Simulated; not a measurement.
# How long does CCSD(T) take for CH2BN?

CH2BN has 5 atoms, and is taken here with a charge of +1 and with spin multiplicity 2. A run at the CCSD(T)/def2-TZVPP level (121 basis functions) needed 14 s, on 2 threads of an Arm Neoverse V2. Every run below took under a minute.

Neighbour distances include: C–N 1.30 Å, B–N 1.43 Å, B–C 1.44 Å, C–H 1.09 Å. Single points, run with an electronic-structure code. Settings: unrestricted. Each one ran with 2 threads of an Arm Neoverse V2.

| Method | Basis | Energy (hartree) | Correlation energy (hartree) | Wall time | Notes |
| --- | --- | --- | --- | --- | --- |
| PBE-D4 | def2-TZVPP (121 functions) | −118.36777 | – | 1.1 s |  |
| r²SCAN-D4 | def2-TZVPP (121 functions) | −118.45134 | – | 2.8 s |  |
| B3LYP-D4 | def2-TZVPP (121 functions) | −118.52866 | – | 1.4 s |  |
| PBE0-D4 | def2-TZVPP (121 functions) | −118.37395 | – | 1.2 s |  |
| ωB97M-V | def2-TZVPP (121 functions) | −118.47673 | – | 4.4 s |  |
| B2PLYP | def2-TZVPP (121 functions) | −118.42228 | – | 2.1 s | 3 frozen orbitals |
| MP2 | def2-QZVPP (231 functions) | −118.24677 | −0.41984 | 5.5 s | 3 frozen orbitals |
| CCSD(T) | def2-TZVPP (121 functions) | −118.25962 | −0.43804 | 14 s | 3 frozen orbitals |

No ratio to PBE-D4/def2-TZVPP is drawn for the higher levels, because of different settings or searches for a lower state.

The CCSD(T)/def2-TZVPP run was launched with `dft run in.yaml --threads 2 --pin off --events-out ev --progress --plain --max-ram 4352MiB`.

Times are wall-clock times, each measured once on a host shared with other jobs, which makes it rough. The times of the program are those of a development build of December 2026. Unless noted, its times include a search for a lower state from other starts. Results belong to these settings; their convergence is not shown here.
